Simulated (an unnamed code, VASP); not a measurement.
Timings for HfSi: PBE, HSE06 and more

The system is a crystal of composition HfSi. A run at the HSE06 level (2 atoms, 6×6×6 k mesh) finished in 8.0 s in the unnamed code, on 4 threads of an Intel Xeon 6975P-C (Granite Rapids).

Cell: 2 atoms, space group Fm-3m, edges of 3.833 Å, angles of 60°, 19.90 Å³ per atom. Single points with forces and stress, run with the unnamed code. Settings: plane waves to 420 eV with PAW; a 6×6×6 k mesh; no spin polarisation.

Method  Gap (eV)  Pressure (GPa)  Wall time  Hardware
PBE     none      −4.1            8.9 s      1 thread, Intel Xeon Platinum 8259CL (Cascade Lake)
HSE06   none      −4.8            8.0 s      4 threads, Intel Xeon 6975P-C (Granite Rapids)
PBE0    none      −5.1            12 s       4 threads, Arm Neoverse V2

No ratio to PBE is drawn for HSE06 or PBE0, since the runs differ in hardware. A busy host probably lengthened the run of PBE.

Another cell: 2 atoms, space group Fm-3m, edges of 3.577 Å, angles of 60°, 16.19 Å³ per atom. Single point, run with VASP 6.6.1. Settings: plane waves to 550 eV with PAW (Hf_pv, Si); an 11×11×11 k mesh; no spin polarisation. r²SCAN result: no gap, pressure 27.2 GPa.

The HSE06 run was launched with:
    dft run input.yaml --threads 4 --pin off --max-ram 12288MiB --backend cpu --events-out ev --progress --plain --runs-dir out

Times are wall-clock times, each measured once on a shared host, where other jobs can slow it. The unnamed code was a development build of December 2026, and later builds may differ in speed. Results belong to these settings; their convergence is not shown here.
